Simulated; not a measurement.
The cost of calculations on C7H11

C7H11 (SMILES CC1=C[C+](C)C1C) has 18 atoms, and is taken here with a charge of +1 and with spin multiplicity 1. A run at the r²SCAN-D4/def2-SVP level (153 basis functions) finished in 1.6 s, on 4 threads of an Arm Neoverse V2.

Neighbour distances: C–C 1.39 to 1.52 Å, C–H 1.07 to 1.10 Å. Single points, computed with an electronic-structure code. Each run used 4 threads of an Arm Neoverse V2.

Method     Basis                     Energy (hartree)  Wall time  Notes
r²SCAN-D4  def2-SVP (153 functions)  −272.68058        1.6 s      no search from other starts
HF         STO-3G (46 functions)     −268.00145        0.16 s

No ratio is drawn from the two times, since the runs differ in settings.

The r²SCAN-D4/def2-SVP run was launched with:
    dft run input.yaml --threads 4 --pin off --max-ram 7830MiB --events-out events.jsonl --progress --plain --runs-dir runs

Times are wall-clock times, each measured once on a shared host, where other jobs can slow it. The times of the program are those of a development build of December 2026. Unless noted, its times include a search for a lower state from other starts. The results hold for the settings shown, and need not be converged.
